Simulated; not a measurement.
# How long does r²SCAN take for LiTa3O4?

The system is a periodic cell of composition LiTa3O4. A run at the r²SCAN level (8 atoms, 10×10×4 k mesh) finished in 8.5 min, on 1 thread of an Intel Xeon at 2.7 GHz.

Cell: 8 atoms, space group P1, edges of 2.875, 2.923 and 10.870 Å, angles of 92.5°, 92.1° and 91.6°, 11.40 Å³ per atom. Single points with forces and stress, computed with an electronic-structure code. Settings: no spin polarisation. Each run used 1 thread of an Intel Xeon at 2.7 GHz.
- PBE (plane waves to 420 eV with PAW; 8×8×2 mesh): 19 s; no gap, pressure 0.0 GPa, largest force 0.050 eV/Å
- r²SCAN (plane waves to 500 eV with PAW; 10×10×4 mesh; also bands on a path, DOS, Bader charges, populations and fields on a grid): 8.5 min; no gap, pressure −5.0 GPa, largest force 0.263 eV/Å

No cost ratio is given, since the runs differ in settings.

The r²SCAN run was launched with `dft run input.yaml --threads 1 --pin off --max-ram 2560MiB --backend cpu --events-out ev --progress --plain --runs-dir out`.

Times are wall-clock times, each measured once on a host shared with other jobs, which makes it rough. The times of the program are those of a development build of December 2026. Results belong to these settings; their convergence is not shown here.
